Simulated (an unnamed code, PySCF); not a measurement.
How long does CCSD(T) take for NHSO?

NHSO (SMILES N=S=O) has 4 atoms, and is taken here as neutral and with spin multiplicity 1. A run at the CCSD(T)/def2-QZVPP level (214 basis functions) finished in 3.0 s in the unnamed code, on one NVIDIA H100 GPU and 2 threads of an AMD EPYC 7R13 (Zen 3).

Neighbour distances: S–O 1.45 Å, N–S 1.50 Å, N–H 1.02 Å. Single points, run with the unnamed code.

Method     Basis                       Energy (hartree)  Correlation energy (hartree)  HOMO–LUMO gap (eV)  Dipole (D)  Wall time  Hardware                                            Notes
LDA        def2-TZVPP (118 functions)  −526.47847        –                             3.79                –           0.50 s     2 threads, AMD EPYC 7R13 (Zen 3)
revPBE-D4  def2-TZVPP (118 functions)  −528.71498        –                             3.82                –           0.71 s     2 threads, AMD EPYC 7R13 (Zen 3)
B97M-V     def2-TZVPP (118 functions)  −528.67229        –                             4.33                –           2.2 s      2 threads, AMD EPYC 7R13 (Zen 3)
r²SCAN-D4  def2-TZVPP (118 functions)  −528.72019        –                             4.18                0.85        1.4 s      2 threads, AMD EPYC 7R13 (Zen 3)                    also forces
HSE06-D4   def2-TZVPP (118 functions)  −528.51527        –                             5.49                –           0.85 s     2 threads, AMD EPYC 7R13 (Zen 3)
LC-ωPBE    def2-TZVPP (118 functions)  −528.60533        –                             11.46               –           0.91 s     2 threads, AMD EPYC 7R13 (Zen 3)
PBE0-D4    def2-TZVPP (118 functions)  −528.52815        –                             6.29                –           0.80 s     2 threads, AMD EPYC 7R13 (Zen 3)
PBE-QIDH   def2-TZVPP (118 functions)  −528.41844        –                             –                   –           1.6 s      2 threads, AMD EPYC 7R13 (Zen 3)                    7 frozen orbitals
RPA@PBE    def2-TZVPP (118 functions)  −528.35531        −0.96038                      –                   –           1.2 s      2 threads, AMD EPYC 7R13 (Zen 3)                    7 frozen orbitals
CCSD(T)    def2-TZVPP (118 functions)  −528.10278        −0.66256                      –                   –           5.5 s      2 threads, AMD EPYC 7R13 (Zen 3)                    7 frozen orbitals
CCSD(T)    def2-QZVPP (214 functions)  −528.16923        −0.70950                      –                   –           3.0 s      1 × NVIDIA H100 + 2 threads, AMD EPYC 7R13 (Zen 3)  7 frozen orbitals

With matching settings and hardware, PBE-QIDH/def2-TZVPP took about 0.72 times as long as B97M-V/def2-TZVPP, RPA@PBE/def2-TZVPP about 0.58 times and CCSD(T)/def2-TZVPP about 2.6 times. A ratio under one can come from fewer iterations or a quieter host. No ratio to B97M-V/def2-TZVPP is drawn for the other higher levels, because of different hardware or settings or a very short run.

Neighbour distances: S–O 1.45 Å, N–S 1.50 Å, N–H 1.02 Å. NMR calculations, computed with PySCF 2.14.0 (with in-house routines). Settings: pcSseg-2 (129 functions); density fitting. Hardware for each run: 1 thread of an Intel Xeon Platinum 8375C (Ice Lake).

Method   Mean H shielding (ppm)  HOMO–LUMO gap (eV)
KT3      20.66                   3.90
ωB97X-D  20.41                   10.00

The CCSD(T)/def2-QZVPP run was launched with:
    dft run in.yaml --threads 2 --pin off --events-out ev --progress --plain --max-ram 32768MiB --backend cuda --devices 0, --max-vram 18GiB

Times are wall-clock times, each measured once on a shared host, where other jobs can slow it. Other jobs may have used the GPU too. The times of the unnamed code are those of a development build of December 2026. Unless noted, its times include a search for a lower state from other starts. The results hold for the settings shown, and need not be converged.
